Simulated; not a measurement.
# How long does RPA@PBE take for Hf7?

Hf7 has 7 atoms, and is taken here as neutral and with spin multiplicity 1. A run at the RPA@PBE/def2-TZVP level (280 basis functions) needed 4.2 min, on 4 threads of an Intel Xeon at 2.5 GHz, building on an earlier run. Every run below took under five minutes.

Neighbour distances: Hf–Hf 2.83 to 3.31 Å. Single points, computed with an electronic-structure code. Settings: def2-TZVP (280 functions); no search from other starts; core potential; started from an earlier run. Each one ran with 4 threads of an Intel Xeon at 2.5 GHz.

| Method | Energy (hartree) | Correlation energy (hartree) | HOMO–LUMO gap (eV) | Wall time | Notes |
| --- | --- | --- | --- | --- | --- |
| PBE-D4 | −336.09424 | – | 0.14 | 35 s |  |
| r²SCAN-D4 | −335.99930 | – | 0.30 | 61 s | also forces |
| HF | −331.75944 | – | 4.41 | 86 s |  |
| HSE06-D4 | −335.76724 | – | 0.72 | 45 s |  |
| PBE0-D4 | −335.76727 | – | 1.43 | 57 s |  |
| MP2 | −334.23125 | −2.47181 | – | 4.1 min | no frozen orbitals |
| RPA@PBE | −334.75811 | −3.20432 | – | 4.2 min | no frozen orbitals |

No ratio to PBE-D4 is drawn for the higher levels, because of different settings or a start from an earlier run.

The RPA@PBE run was launched with `dft run in.yaml --threads 4 --pin off --events-out ev --progress --plain --max-ram 4787MiB`.

Times are wall-clock times, each measured once on a shared host, where other jobs can slow it. The times of the program are those of a development build of December 2026. Results belong to these settings; their convergence is not shown here.
